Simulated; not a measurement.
Timings for CsCu2I3: PBE, HSE06 and more

The system is a crystal of composition CsCu2I3. A run at the HSE06 level (12 atoms, 2×2×2 k mesh) took 2.8 min, on 4 threads of an Intel Xeon 6975P-C (Granite Rapids). Every run below took under five minutes.

Cell: 12 atoms, space group Cmcm, edges of 8.409, 8.409 and 6.320 Å, angles of 90°, 90° and 106.1°, 35.78 Å³ per atom. Single points with forces, stress and bands on a path, run with an electronic-structure code. Settings: no spin polarisation. Each one ran with 4 threads of an Intel Xeon 6975P-C (Granite Rapids).

Method  Basis        k mesh  Gap (eV)  Pressure (GPa)  Largest force (eV/Å)  Wall time  Notes
PBE     PAW, 420 eV  4×4×4   1.88      0.8             0.135                 27 s       also fields on a grid
r²SCAN  PAW, 500 eV  4×4×4   2.36      0.0             0.005                 21 s
HSE06   PAW, 420 eV  2×2×2   3.22      0.8             0.170                 2.8 min
PBE0    PAW, 420 eV  2×2×2   3.91      0.7             0.167                 2.8 min    also fields on a grid

No ratio to PBE is drawn for r²SCAN, HSE06 or PBE0, since the runs differ in settings.

Starting cell: 12 atoms, space group Cmcm, edges of 8.438, 8.438 and 6.097 Å, angles of 90°, 90° and 102.6°, 35.30 Å³ per atom. Relaxations of cell and atoms, computed with an electronic-structure code. Settings: no spin polarisation.

Method  Basis                         k mesh  Relaxed volume (Å³/atom)  Gap (eV)  Wall time  Hardware                          Notes
PBEsol  PAW, 420 eV                   4×4×6   33.35                     1.86      75 s       8 threads, AMD EPYC 9R45 (Zen 5)  also fields on a grid
r²SCAN  PAW (an earlier set), 500 eV  4×4×4   35.77                     2.36      2.5 min    4 threads, AMD EPYC 9R45 (Zen 5)

No ratio is drawn from the two times, since the runs differ in hardware and settings.

The HSE06 run was launched with:
    dft run input.yaml --threads 4 --pin off --max-ram 7372MiB --backend cpu --events-out ev --progress --plain --runs-dir out

Each time is the wall time of a single run on a host shared with other jobs, which makes it rough. The program was a development build of December 2026, and later builds may differ in speed. Gaps are read on the k mesh, which can miss the band edges. The results hold for the settings shown, and need not be converged.
